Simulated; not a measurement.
# The cost of calculations on B6F3

B6F3 has 9 atoms, and is taken here with a charge of −1 and with spin multiplicity 1. A run at the PBE0-D4/def2-TZVPD level (342 basis functions) finished in 7.0 s, on 4 threads of an Arm Neoverse V2. Every run below took under a minute.

Neighbour distances: B–F 1.30 to 1.33 Å, B–B 1.54 to 2.04 Å. Single points, run with an electronic-structure code. Settings: def2-TZVPD (342 functions); no search from other starts. Each run used 4 threads of an Arm Neoverse V2.
- PBE-D4 (started from an earlier run): 4.1 s; energy −448.37436 hartree, HOMO–LUMO gap 0.70 eV
- B97M-V (started from an earlier run): 15 s; energy −448.84861 hartree, HOMO–LUMO gap 0.93 eV
- PBE0-D4: 7.0 s; energy −448.38220 hartree, HOMO–LUMO gap 2.15 eV

No ratio to PBE-D4 is drawn for B97M-V or PBE0-D4, because of different settings or a start from an earlier run. The highest filled level lies above zero in at least one run, where the extra charge is then held only by the finite basis.

The PBE0-D4 run was launched with `dft run in.yaml --threads 4 --pin off --events-out ev --progress --plain --max-ram 4787MiB`.

Times are wall-clock times, each measured once on a shared host, where other jobs can slow it. The program was a development build of December 2026, and later builds may differ in speed. Results belong to these settings; their convergence is not shown here.
